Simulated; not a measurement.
# The cost of calculations on C4H4Zn

C4H4Zn has 9 atoms, and is taken here as neutral and with spin multiplicity 1. A run at the r²SCAN-D4/def2-SVP level (107 basis functions) finished in 3.9 s, on 2 threads of an Intel Xeon at 2.5 GHz (Skylake/Cascade Lake). Every run below took under ten seconds.

Neighbour distances: Zn–C 1.97 Å, C–C 1.27 to 1.49 Å, C–H 1.08 to 1.09 Å. Single points, run with an electronic-structure code. Each run used 2 threads of an Intel Xeon at 2.5 GHz (Skylake/Cascade Lake).

| Method | Basis | Energy (hartree) | HOMO–LUMO gap (eV) | Wall time | Notes |
| --- | --- | --- | --- | --- | --- |
| r²SCAN-D4 | def2-SVP (107 functions) | −1933.59467 | 1.36 | 3.9 s | no search from other starts |
| HF | STO-3G (42 functions) | −1909.03367 | – | 5.1 s |  |

No ratio is drawn from the two times, since the runs differ in settings.

The r²SCAN-D4/def2-SVP run was launched with `dft run input.yaml --threads 2 --pin off --max-ram 4350MiB --events-out events.jsonl --progress --plain --runs-dir runs`.

Each time is the wall time of a single run on a host shared with other jobs, which makes it rough. The program was a development build of December 2026, and later builds may differ in speed. Unless noted, its times include a search for a lower state from other starts. Results belong to these settings; their convergence is not shown here.
